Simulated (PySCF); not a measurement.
# What PBE0 and B3LYP cost for C4H9OP

C4H9OP (SMILES CC1CP1(C)=O) has 15 atoms, and is taken here as neutral and with spin multiplicity 1. An NMR calculation at the B3LYP/6-311+G(2d,p) level (224 basis functions) finished in 25 s in PySCF, on 1 thread of an Arm Neoverse V2. Every run below took under a minute.

Neighbour distances: P–O 1.47 Å, C–P 1.81 to 1.83 Å, C–C 1.51 to 1.57 Å, C–H 1.08 to 1.09 Å. NMR calculations, run with PySCF 2.14.0 (with in-house routines). Settings: density fitting. Hardware for each run: 1 thread of an Arm Neoverse V2.

| Method | Basis | Mean C shielding (ppm) | Mean H shielding (ppm) | HOMO–LUMO gap (eV) | Wall time | Notes |
| --- | --- | --- | --- | --- | --- | --- |
| B3LYP | 6-311+G(2d,p) (224 functions) | 164.8 | 30.69 | 6.35 | 25 s |  |
| PBE0 | pcSseg-1 (154 functions) | 168.8 | 30.35 | 7.77 | 20 s | also field gradients and fields on a grid |

No ratio is drawn from the two times, since the runs differ in settings.

Times are wall-clock times, each measured once on a shared host, where other jobs can slow it. The results hold for the settings shown, and need not be converged.
